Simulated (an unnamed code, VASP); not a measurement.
# Timings for CsPbP: PBEsol and r²SCAN

The system is a crystal of composition CsPbP. A relaxation of cell and atoms at the r²SCAN+rVV10 level (6 atoms, 6×6×4 k mesh) needed 2.2 min in the unnamed code, on 2 threads of an AMD EPYC 7R13 (Zen 3).

Starting cell: 6 atoms, space group P4/nmm, edges of 4.750, 4.749 and 8.062 Å, angles of 90°, 30.31 Å³ per atom. Relaxation of cell and atoms, run with the unnamed code. Settings: plane waves to 500 eV with PAW; a 6×6×4 k mesh; no spin polarisation. r²SCAN+rVV10 took 2.2 min on 2 threads of an AMD EPYC 7R13 (Zen 3). Result: relaxed volume 31.90 Å³/atom, gap 0.37 eV.

The cell is the same as at the start above. Single point with forces, stress and fields on a grid, computed with VASP 6.6.1. Settings: plane waves to 500 eV with PAW (Cs_sv, P, Pb_d); a 6×4×2 k mesh; no spin polarisation; PBEsol with 1 MPI rank on an AMD EPYC (Zen 5). Result: no gap, pressure 0.2 GPa, largest force 0.024 eV/Å.

The r²SCAN+rVV10 run was launched with `dft run input.yaml --threads 2 --pin off --max-ram 20275MiB --backend cpu --events-out ev --progress --plain --runs-dir out`.

Each time is the wall time of a single run on a host shared with other jobs, which makes it rough. The unnamed code was a development build of December 2026, and later builds may differ in speed. Gaps are read on the k mesh, which can miss the band edges. Results belong to these settings; their convergence is not shown here.
